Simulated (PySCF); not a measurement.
# What PBE and B3LYP cost for C5H8Si

C5H8Si (SMILES C#CC(=C)[SiH2]C) has 14 atoms, and is taken here as neutral and with spin multiplicity 1. An NMR calculation at the B3LYP/pcSseg-1 level (149 basis functions) needed 14 s in PySCF, on 1 thread of an Arm Neoverse V1. Every run below took under a minute.

Neighbour distances: Si–C 1.87 to 1.89 Å, C–C 1.22 to 1.43 Å, Si–H 1.50 Å, C–H 1.07 to 1.10 Å. NMR calculations, computed with PySCF 2.14.0 (with in-house routines). Settings: pcSseg-1 (149 functions); density fitting. Each one ran with 1 thread of an Arm Neoverse V1.
- BLYP: 21 s; mean C shielding 84.9 ppm, mean H shielding 28.17 ppm, HOMO–LUMO gap 4.05 eV
- PBE: 22 s; mean C shielding 88.9 ppm, mean H shielding 27.92 ppm, HOMO–LUMO gap 4.07 eV
- B3LYP: 14 s; mean C shielding 87.8 ppm, mean H shielding 28.18 ppm, HOMO–LUMO gap 5.62 eV
- PBE0: 16 s; mean C shielding 92.4 ppm, mean H shielding 27.99 ppm, HOMO–LUMO gap 6.03 eV
- WP04: 16 s; mean C shielding 83.4 ppm, mean H shielding 28.58 ppm, HOMO–LUMO gap 5.06 eV

On like hardware and at like settings, PBE0 took about 0.73 times as long as PBE. A ratio under one can come from fewer iterations or a quieter host.

Each time is the wall time of a single run on a host shared with other jobs, which makes it rough. The results hold for the settings shown, and need not be converged.
